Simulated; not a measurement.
# How long does CCSD(T) take for CH2ClSi2?

CH2ClSi2 has 6 atoms, and is taken here with a charge of −1 and with spin multiplicity 1. A run at the CCSD(T)/def2-TZVPPD level (218 basis functions) needed 92 s, on 2 threads of an Arm Neoverse V2.

Neighbour distances: Si–Cl 2.12 Å, Si–C 1.68 to 1.74 Å, Si–H 1.49 to 1.55 Å. Single points, computed with an electronic-structure code. Settings: def2-TZVPPD (218 functions). Each run used 2 threads of an Arm Neoverse V2.
- PBE-D4: 3.6 s; energy −1078.00466 hartree
- r²SCAN-D4: 7.5 s; energy −1078.42263 hartree
- B3LYP-D4: 5.5 s; energy −1078.59701 hartree
- PBE0-D4: 5.5 s; energy −1078.08604 hartree, HOMO–LUMO gap 3.59 eV
- ωB97M-V: 16 s; energy −1078.44567 hartree
- CCSD(T) (16 frozen orbitals): 92 s; energy −1077.05814 hartree, correlation energy −0.66840 hartree

On like hardware and at like settings, r²SCAN-D4 took about 2.1 times as long as PBE-D4, ωB97M-V about 4.3 times and CCSD(T) about 26 times.

The CCSD(T) run was launched with `dft run in.yaml --threads 2 --pin off --events-out ev --progress --plain --max-ram 4352MiB`.

Each time is the wall time of a single run on a shared host, where other jobs can slow it. The times of the program are those of a development build of December 2026. Unless noted, its times include a search for a lower state from other starts. The results hold for the settings shown, and need not be converged.
